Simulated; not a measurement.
# Timings for Ti16N16H: LDA, r²SCAN and more

The system is a supercell of composition Ti16N16H. A run at the r²SCAN level (33 atoms, 3×3×3 k mesh) needed 6.2 s, on one NVIDIA H100 GPU and 2 threads of an AMD EPYC 7R13 (Zen 3).

Cell: 33 atoms, edges of 7.356 Å, angles of 109.5°, 9.28 Å³ per atom. Single points with forces, computed with an electronic-structure code. Settings: a 3×3×3 k mesh; no spin polarisation. Hardware for each run: one NVIDIA H100 GPU and 2 threads of an AMD EPYC 7R13 (Zen 3).

| Method | Basis | Gap (eV) | Largest force (eV/Å) | Wall time |
| --- | --- | --- | --- | --- |
| LDA | PAW, 420 eV | none | 0.080 | 17 s |
| PBEsol | PAW, 420 eV | none | 0.038 | 13 s |
| r²SCAN | PAW, 500 eV | none | 0.200 | 6.2 s |

No ratio to LDA is drawn for r²SCAN, since the runs differ in settings.

Times are wall-clock times, each measured once on a host shared with other jobs, which makes it rough. Other jobs may have used the GPU too. The program was a development build of December 2026, and later builds may differ in speed. The results hold for the settings shown, and need not be converged.
